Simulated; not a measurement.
# Timings for AuH2: PBE, PBE0 and more

AuH2 has 3 atoms, and is taken here with a charge of +1 and with spin multiplicity 3, which need not be its ground state. A run at the PBE0-D4/def2-TZVP level (52 basis functions) finished in 0.50 s, on 4 threads of an Arm Neoverse V1.

Neighbour distances: Au–H 1.61 Å. Single points, computed with an electronic-structure code. Settings: def2-TZVP (52 functions); unrestricted; no search from other starts; core potential. Each run used 4 threads of an Arm Neoverse V1.
- PBE-D4 (started from an earlier run): 0.50 s; energy −136.50596 hartree
- r²SCAN-D4 (started from an earlier run): 1.1 s; energy −136.52708 hartree
- PBE0-D4: 0.50 s; energy −136.46141 hartree

No ratio to PBE-D4 is drawn for r²SCAN-D4 or PBE0-D4, because of different settings or a start from an earlier run.

The PBE0-D4 run was launched with `dft run in.yaml --threads 4 --pin off --events-out ev --progress --plain --max-ram 3916MiB`.

Times are wall-clock times, each measured once on a shared host, where other jobs can slow it. The times of the program are those of a development build of December 2026. The results hold for the settings shown, and need not be converged.
